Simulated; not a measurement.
# How long does CCSD(T) take for C2H3ClSi?

C2H3ClSi (SMILES CC#[Si]Cl) has 7 atoms, and is taken here as neutral and with spin multiplicity 1. A run at the CCSD(T)/def2-TZVPP level (188 basis functions) took 41 s, on 2 threads of an Arm Neoverse V2. Every run below took under a minute.

Neighbour distances: Si–Cl 2.06 Å, Si–C 1.68 Å, C–C 1.44 Å, C–H 1.10 Å. Single points, computed with an electronic-structure code. Settings: def2-TZVPP (188 functions). Each one ran with 2 threads of an Arm Neoverse V2.

| Method | Energy (hartree) | Correlation energy (hartree) | HOMO–LUMO gap (eV) | Wall time | Notes |
| --- | --- | --- | --- | --- | --- |
| PBE-D4 | −827.23943 | – | – | 1.7 s |  |
| r²SCAN-D4 | −827.56618 | – | – | 3.8 s |  |
| B3LYP-D4 | −827.71659 | – | – | 2.2 s |  |
| PBE0-D4 | −827.30057 | – | 3.00 | 2.5 s |  |
| ωB97M-V | −827.58615 | – | – | 7.5 s |  |
| CCSD(T) | −826.56094 | −0.69793 | – | 41 s | 12 frozen orbitals |

On like hardware and at like settings, r²SCAN-D4 took about 2.2 times as long as PBE-D4, ωB97M-V about 4.4 times and CCSD(T) about 24 times. The T1 diagnostic reaches 0.047, so coupled cluster is less dependable here than usual.

The CCSD(T) run was launched with `dft run in.yaml --threads 2 --pin off --events-out ev --progress --plain --max-ram 4352MiB`.

Times are wall-clock times, each measured once on a host shared with other jobs, which makes it rough. The program was a development build of December 2026, and later builds may differ in speed. Unless noted, its times include a search for a lower state from other starts. The results hold for the settings shown, and need not be converged.
